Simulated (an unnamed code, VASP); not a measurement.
What r²SCAN cost for BeSnP2

The system is a crystal of composition BeSnP2. A relaxation of cell and atoms at the r²SCAN+rVV10 level (4 atoms, 8×8×8 k mesh) needed 1.8 h in VASP, with 1 MPI rank on an AMD EPYC (Zen 5).

Starting cell: 4 atoms, space group R-3m, edges of 6.126 Å, angles of 34.3°, 16.28 Å³ per atom. Relaxation of cell and atoms, computed with VASP 6.6.1. Settings: plane waves to 660 eV with PAW (Be, P, Sn_d); an 8×8×8 k mesh; no spin polarisation. r²SCAN+rVV10 took 1.8 h with 1 MPI rank on an AMD EPYC (Zen 5). Result: relaxed volume 16.57 Å³/atom, no gap.

The time of r²SCAN+rVV10 includes a first relaxation with PBE, which took 16 min.

Starting cell: 8 atoms, space group P1, edges of 7.718, 7.710 and 15.498 Å, angles of 24.6°, 24.4° and 24.1°, 17.26 Å³ per atom. Relaxation of cell and atoms, computed with the unnamed code. Settings: plane waves to 420 eV with PAW; a 6×6×4 k mesh; no spin polarisation; PBEsol. Result: relaxed volume 17.32 Å³/atom, no gap.

Each step of the r²SCAN+rVV10 run was launched with:
    mpirun -np 1 vasp_std > vasp.out

Times are wall-clock times, each measured once on a shared host, where other jobs can slow it. The results hold for the settings shown, and need not be converged.
